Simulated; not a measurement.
# CH4BrInO: results and run times by method

CH4BrInO (SMILES [CH3][In]([OH])[Br]) has 8 atoms, and is taken here as neutral and with spin multiplicity 1. A run at the CCSD(T)/def2-TZVPP level (216 basis functions) needed 4.8 s, on one NVIDIA H100 GPU and 2 threads of an AMD EPYC 7R13 (Zen 3).

Neighbour distances include: In–Br 2.49 Å, In–O 1.98 Å, In–C 2.12 Å, O–H 0.96 Å. Single points, run with an electronic-structure code. Settings: core potential.

| Method | Basis | Energy (hartree) | Correlation energy (hartree) | HOMO–LUMO gap (eV) | Dipole (D) | Wall time | Hardware | Notes |
| --- | --- | --- | --- | --- | --- | --- | --- | --- |
| LDA | def2-TZVPP (216 functions) | −2875.35649 | – | 4.41 | – | 1.5 s | 2 threads, AMD EPYC 7R13 (Zen 3) |  |
| BLYP-D4 | def2-TZVPP (216 functions) | −2880.11499 | – | 4.36 | – | 2.6 s | 2 threads, AMD EPYC 7R13 (Zen 3) |  |
| B97M-V | def2-TZVPP (216 functions) | −2879.67362 | – | 5.01 | – | 11 s | 2 threads, AMD EPYC 7R13 (Zen 3) |  |
| r²SCAN-D4 | def2-TZVPP (216 functions) | −2880.15542 | – | 5.08 | 2.37 | 6.0 s | 2 threads, AMD EPYC 7R13 (Zen 3) | also forces |
| HSE06-D4 | def2-TZVPP (216 functions) | −2879.73164 | – | 5.89 | – | 4.1 s | 2 threads, AMD EPYC 7R13 (Zen 3) |  |
| PBE0-D4 | def2-TZVPP (216 functions) | −2879.73457 | – | 6.66 | – | 4.1 s | 2 threads, AMD EPYC 7R13 (Zen 3) |  |
| r²SCANh-D4 | def2-TZVPP (216 functions) | −2880.13422 | – | 5.87 | – | 6.0 s | 2 threads, AMD EPYC 7R13 (Zen 3) |  |
| B2PLYP | def2-TZVPP (216 functions) | −2879.47597 | – | – | – | 7.5 s | 2 threads, AMD EPYC 7R13 (Zen 3) | 15 frozen orbitals |
| MP2 | def2-QZVPP (405 functions) | −2878.39601 | −1.52171 | – | – | 5.0 s | 1 × NVIDIA H100 + 2 threads, AMD EPYC 7R13 (Zen 3) | 15 frozen orbitals |
| RPA@PBE | def2-TZVPP (216 functions) | −2878.23235 | −1.47667 | – | – | 9.1 s | 2 threads, AMD EPYC 7R13 (Zen 3) | 15 frozen orbitals |
| CCSD(T) | def2-TZVPP (216 functions) | −2877.84649 | −1.02871 | – | – | 4.8 s | 1 × NVIDIA H100 + 2 threads, AMD EPYC 7R13 (Zen 3) | 15 frozen orbitals |

At the same numerical settings on the same kind of machine, PBE0-D4/def2-TZVPP took about 2.7 times as long as LDA/def2-TZVPP, B2PLYP/def2-TZVPP about 5.0 times and RPA@PBE/def2-TZVPP about 6.0 times. No ratio to LDA/def2-TZVPP is drawn for r²SCAN-D4/def2-TZVPP, MP2/def2-QZVPP or CCSD(T)/def2-TZVPP, since the runs differ in hardware or settings.

The CCSD(T)/def2-TZVPP run was launched with `dft run in.yaml --threads 2 --pin off --events-out ev --progress --plain --max-ram 22528MiB --backend cuda --devices 0, --max-vram 18GiB`.

Times are wall-clock times, each measured once on a shared host, where other jobs can slow it. Other jobs may have used the GPU too. The times of the program are those of a development build of December 2026. Unless noted, its times include a search for a lower state from other starts. The results hold for the settings shown, and need not be converged.
